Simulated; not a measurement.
# The cost of calculations on CH2FSSn

CH2FSSn (SMILES FC=[S]=[SnH]) has 6 atoms, and is taken here as neutral and with spin multiplicity 2. A run at the r²SCAN-D4/def2-SVP level (82 basis functions) finished in 9.6 s, on 1 thread of an AMD EPYC (Zen 3).

Neighbour distances include: Sn–S 2.48 Å, C–S 1.69 Å, C–F 1.36 Å, Sn–H 1.81 Å. Single points, run with an electronic-structure code. Settings: unrestricted. Hardware for each run: 1 thread of an AMD EPYC (Zen 3).

| Method | Basis | Energy (hartree) | Wall time | Notes |
| --- | --- | --- | --- | --- |
| r²SCAN-D4 | def2-SVP (82 functions) | −751.35381 | 9.6 s | no search from other starts; core potential |
| HF | STO-3G (48 functions) | −6493.01290 | 11 s |  |

No ratio is drawn from the two times, since the runs differ in settings. ⟨S²⟩ of the unrestricted determinant reaches 0.93, against 0.75 for a pure spin state.

The r²SCAN-D4/def2-SVP run was launched with `dft run input.yaml --threads 1 --pin off --max-ram 2610MiB --events-out events.jsonl --progress --plain --runs-dir runs`.

Times are wall-clock times, each measured once on a shared host, where other jobs can slow it. The program was a development build of December 2026, and later builds may differ in speed. Unless noted, its times include a search for a lower state from other starts. The results hold for the settings shown, and need not be converged.
